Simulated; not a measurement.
# What PBE and r²SCAN cost for SrBeSi

The system is a crystal of composition SrBeSi. A run at the r²SCAN level (3 atoms, 6×6×4 k mesh) finished in 2.6 s, on 1 thread of an Intel Xeon 6975P-C (Granite Rapids). Every run below took under a minute.

Cell: 3 atoms, space group P-6m2, edges of 4.028, 4.028 and 4.602 Å, angles of 90°, 90° and 120°, 21.56 Å³ per atom. Single points with forces and stress, run with an electronic-structure code. Settings: no spin polarisation.

| Method | Basis | k mesh | Gap (eV) | Pressure (GPa) | Wall time | Hardware | Notes |
| --- | --- | --- | --- | --- | --- | --- | --- |
| LDA | PAW, 420 eV | 12×12×8 | none | −3.6 | 46 s | 1 thread, Intel Xeon Platinum 8259CL (Cascade Lake) | also Bader charges and fields on a grid |
| PBE | PAW, 420 eV | 12×12×8 | none | −0.2 | 50 s | 1 thread, Intel Xeon Platinum 8259CL (Cascade Lake) | also Bader charges and fields on a grid |
| r²SCAN | PAW, 500 eV | 6×6×4 | none | 0.1 | 2.6 s | 1 thread, Intel Xeon 6975P-C (Granite Rapids) |  |

No ratio to PBE is drawn for r²SCAN, since the runs differ in hardware and settings.

The starting cell is the same as above. Relaxation of cell and atoms, computed with an electronic-structure code. Settings: plane waves to 500 eV with PAW; a 12×12×10 k mesh; no spin polarisation. r²SCAN took 55 s on 1 thread of an Intel Xeon 6975P-C (Granite Rapids). Result: relaxed volume 21.61 Å³/atom, no gap.

The r²SCAN (single point) run was launched with `dft run input.yaml --threads 1 --pin off --max-ram 2560MiB --backend cpu --events-out ev --progress --plain --runs-dir out`.

Each time is the wall time of a single run on a host shared with other jobs, which makes it rough. The times of the program are those of a development build of December 2026. Results belong to these settings; their convergence is not shown here.
